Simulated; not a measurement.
# Timings for Sr4S4: PBE and PBE0

Sr4S4 has 8 atoms, and is taken here with a charge of +1 and with spin multiplicity 2. A run at the PBE0-D4/def2-TZVP level (280 basis functions) needed 84 s, on 4 threads of an Arm Neoverse V1. Every run below took under five minutes.

Neighbour distances: Sr–Sr 4.85 to 4.87 Å, Sr–S 2.70 Å. Single points, run with an electronic-structure code. Settings: def2-TZVP (280 functions); unrestricted; no search from other starts; core potential. Each run used 4 threads of an Arm Neoverse V1.

| Method | Energy (hartree) | Wall time | Notes |
| --- | --- | --- | --- |
| PBE-D4 | −1715.19609 | 37 s | started from an earlier run |
| PBE0-D4 | −1715.28427 | 84 s |  |

No cost ratio is given, since the runs differ in settings.

The PBE0-D4 run was launched with `dft run in.yaml --threads 4 --pin off --events-out ev --progress --plain --max-ram 4787MiB`.

Each time is the wall time of a single run on a shared host, where other jobs can slow it. The program was a development build of December 2026, and later builds may differ in speed. Results belong to these settings; their convergence is not shown here.
